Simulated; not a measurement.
# CH3BrFGaO: results and run times by method

CH3BrFGaO (SMILES [OH][Ga]([F])[CH2]Br) has 8 atoms, and is taken here as neutral and with spin multiplicity 1. A run at the CCSD(T)/def2-TZVPP level (231 basis functions) finished in 5.2 min, on 4 threads of an Arm Neoverse V1. Every run below took under ten minutes.

Neighbour distances include: C–Br 1.94 Å, Ga–F 1.75 Å, Ga–O 1.77 Å, Ga–C 1.96 Å. Single points, computed with an electronic-structure code. Each one ran with 4 threads of an Arm Neoverse V1.

| Method | Basis | Energy (hartree) | Correlation energy (hartree) | HOMO–LUMO gap (eV) | Dipole (D) | Wall time | Notes |
| --- | --- | --- | --- | --- | --- | --- | --- |
| BLYP-D4 | def2-TZVPP (231 functions) | −4714.23597 | – | 4.70 | – | 2.5 s |  |
| revPBE-D4 | def2-TZVPP (231 functions) | −4713.74745 | – | 4.86 | – | 2.5 s |  |
| B97M-V | def2-TZVPP (231 functions) | −4713.27064 | – | 5.32 | – | 12 s |  |
| r²SCAN-D4 | def2-TZVPP (231 functions) | −4714.04130 | – | 5.36 | 2.43 | 6.5 s | also forces |
| HSE06-D4 | def2-TZVPP (231 functions) | −4713.38985 | – | 6.25 | – | 4.5 s |  |
| PBE0-D4 | def2-TZVPP (231 functions) | −4713.39561 | – | 7.02 | – | 4.3 s |  |
| r²SCANh-D4 | def2-TZVPP (231 functions) | −4714.01719 | – | 6.17 | – | 7.0 s |  |
| B2PLYP | def2-TZVPP (231 functions) | −4713.28472 | – | – | – | 7.5 s | 21 frozen orbitals |
| MP2 | def2-QZVPP (439 functions) | −4711.64219 | −1.78566 | – | – | 27 s | 21 frozen orbitals |
| RPA@PBE | def2-TZVPP (231 functions) | −4711.43027 | −1.75756 | – | – | 7.5 s | 21 frozen orbitals |
| CCSD(T) | def2-TZVPP (231 functions) | −4710.97132 | −1.21503 | – | – | 5.2 min | 21 frozen orbitals |

With matching settings and hardware, B2PLYP/def2-TZVPP took about 3.1 times as long as BLYP-D4/def2-TZVPP, RPA@PBE/def2-TZVPP about 3.1 times and CCSD(T)/def2-TZVPP about 130 times. No ratio to BLYP-D4/def2-TZVPP is drawn for r²SCAN-D4/def2-TZVPP or MP2/def2-QZVPP, since the runs differ in settings.

The CCSD(T)/def2-TZVPP run was launched with `dft run in.yaml --threads 4 --pin off --events-out ev --progress --plain --max-ram 10444MiB`.

Times are wall-clock times, each measured once on a host shared with other jobs, which makes it rough. The times of the program are those of a development build of December 2026. Unless noted, its times include a search for a lower state from other starts. Results belong to these settings; their convergence is not shown here.
